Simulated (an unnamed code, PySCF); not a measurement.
# The cost of calculations on C5H7NO2

C5H7NO2 (SMILES COc1ncoc1C) has 15 atoms, and is taken here as neutral and with spin multiplicity 1. A run at the CCSD(T)/def2-SVP level (147 basis functions) took 1.7 min in the unnamed code, on 2 threads of an Intel Xeon at 2.5 GHz (Skylake/Cascade Lake).

Neighbour distances: C–O 1.34 to 1.42 Å, C–N 1.30 to 1.37 Å, C–C 1.37 to 1.48 Å, C–H 1.09 to 1.10 Å. Single points, computed with the unnamed code. Each run used 2 threads of an Intel Xeon at 2.5 GHz (Skylake/Cascade Lake).
- MP2 (def2-TZVPP, 346 functions; 8 frozen orbitals): 41 s; energy −399.18952 hartree, correlation energy −1.47840 hartree
- CCSD(T) (def2-SVP, 147 functions; 8 frozen orbitals): 1.7 min; energy −398.54105 hartree, correlation energy −1.28714 hartree

No cost ratio is given, since the runs differ in settings.

Another geometry was used too. Neighbour distances: C–O 1.33 to 1.42 Å, C–N 1.29 to 1.37 Å, C–C 1.37 to 1.48 Å, C–H 1.07 to 1.09 Å. NMR calculation with field gradients, computed with PySCF 2.14.0 (with in-house routines). Settings: pcSseg-1 (171 functions); density fitting; PBE0. Result: mean C shielding 84.9 ppm, mean H shielding 27.84 ppm, HOMO–LUMO gap 6.17 eV.

Neighbour distances: C–O 1.33 to 1.42 Å, C–N 1.29 to 1.37 Å, C–C 1.37 to 1.48 Å, C–H 1.07 to 1.09 Å. Single point, run with the unnamed code. Settings: def2-SVP (147 functions); no search from other starts. r²SCAN-D4 took 6.0 s on 2 threads of an Intel Xeon at 2.5 GHz (Skylake/Cascade Lake). Result: energy −399.40469 hartree, HOMO–LUMO gap 4.45 eV.

The CCSD(T)/def2-SVP run was launched with `dft run input.yaml --threads 2 --pin off --max-ram 5220MiB --events-out events.jsonl --progress --plain --runs-dir runs`.

Times are wall-clock times, each measured once on a shared host, where other jobs can slow it. The times of the unnamed code are those of a development build of December 2026. Unless noted, its times include a search for a lower state from other starts. The results hold for the settings shown, and need not be converged.
